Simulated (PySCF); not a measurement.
# C3H4F2GeN2: results and run times by method

C3H4F2GeN2 (SMILES Fc1cc(F)[n]([GeH3])n1) has 12 atoms, and is taken here as neutral and with spin multiplicity 1. An NMR calculation at the PBE0/6-311G** level (194 basis functions) took 25 s in PySCF, on 1 thread of an Arm Neoverse V1. Every run below took under a minute.

Neighbour distances include: Ge–N 1.89 Å, C–F 1.32 Å, N–N 1.37 Å, C–N 1.31 to 1.35 Å. NMR calculations, computed with PySCF 2.14.0 (with in-house routines). Settings: density fitting. Each one ran with 1 thread of an Arm Neoverse V1.

| Method | Basis | Mean C shielding (ppm) | Mean H shielding (ppm) | HOMO–LUMO gap (eV) | Wall time |
| --- | --- | --- | --- | --- | --- |
| BP86 | pcSseg-1 (180 functions) | 42.8 | 25.87 | 5.27 | 33 s |
| PBE0 | 6-311G** (194 functions) | 50.9 | 26.15 | 7.12 | 25 s |

No ratio is drawn from the two times, since the runs differ in settings.

Each time is the wall time of a single run on a host shared with other jobs, which makes it rough. The results hold for the settings shown, and need not be converged.
